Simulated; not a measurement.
# What PBE and RPA@PBE cost for Si3S4

Si3S4 has 7 atoms, and is taken here with a charge of −1 and with spin multiplicity 2. A run at the RPA@PBE/def2-TZVPD level (313 basis functions) needed 9.0 s, on 4 threads of an Intel Xeon 6975P-C (Granite Rapids), building on an earlier run. Every run below took under a minute.

Neighbour distances: Si–S 2.01 to 2.21 Å, Si–Si 2.28 Å. Single points, run with an electronic-structure code. Settings: def2-TZVPD (313 functions); unrestricted; no search from other starts; started from an earlier run. Each run used 4 threads of an Intel Xeon 6975P-C (Granite Rapids).

| Method | Energy (hartree) | Correlation energy (hartree) | Wall time | Notes |
| --- | --- | --- | --- | --- |
| LDA | −2452.69843 | – | 2.7 s |  |
| PBE-D4 | −2460.49988 | – | 4.9 s | also forces |
| r²SCAN-D4 | −2461.41023 | – | 9.5 s |  |
| HF | −2457.20736 | – | 11 s |  |
| B3LYP-D4 | −2461.72296 | – | 9.5 s |  |
| PBE0-D4 | −2460.68448 | – | 11 s |  |
| MP2 | −2458.19703 | −0.98967 | 13 s | 35 frozen orbitals |
| RPA@PBE | −2458.76622 | −1.66902 | 9.0 s | 35 frozen orbitals |

No ratio to PBE-D4 is drawn for the higher levels, since the runs differ in settings.

The RPA@PBE run was launched with `dft run in.yaml --threads 4 --pin off --events-out ev --progress --plain --max-ram 4787MiB`.

Each time is the wall time of a single run on a host shared with other jobs, which makes it rough. The times of the program are those of a development build of December 2026. The results hold for the settings shown, and need not be converged.
